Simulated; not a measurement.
What PBE and r²SCAN cost for LaAl3

The system is a crystal of composition LaAl3. A relaxation of cell and atoms at the r²SCAN level (8 atoms, 9×9×8 k mesh) finished in 3.0 min, on 1 thread of an Arm Neoverse V2. Every run below took under five minutes.

Starting cell: 8 atoms, space group P6_3/mmc, edges of 6.713, 6.713 and 4.558 Å, angles of 90°, 90° and 120°, 22.23 Å³ per atom. Relaxations of cell and atoms, computed with an electronic-structure code. Settings: no spin polarisation. Each one ran with 1 thread of an Arm Neoverse V2.

Method  Basis        k mesh  Relaxed volume (Å³/atom)  Gap (eV)  Wall time
PBE     PAW, 420 eV  6×6×8   22.39                     none      42 s
r²SCAN  PAW, 500 eV  9×9×8   22.46                     none      3.0 min

No ratio is drawn from the two times, since the runs differ in settings.

The r²SCAN run was launched with:
    dft run input.yaml --threads 1 --pin off --max-ram 2560MiB --backend cpu --events-out ev --progress --plain --runs-dir out

Times are wall-clock times, each measured once on a shared host, where other jobs can slow it. The times of the program are those of a development build of December 2026. The results hold for the settings shown, and need not be converged.
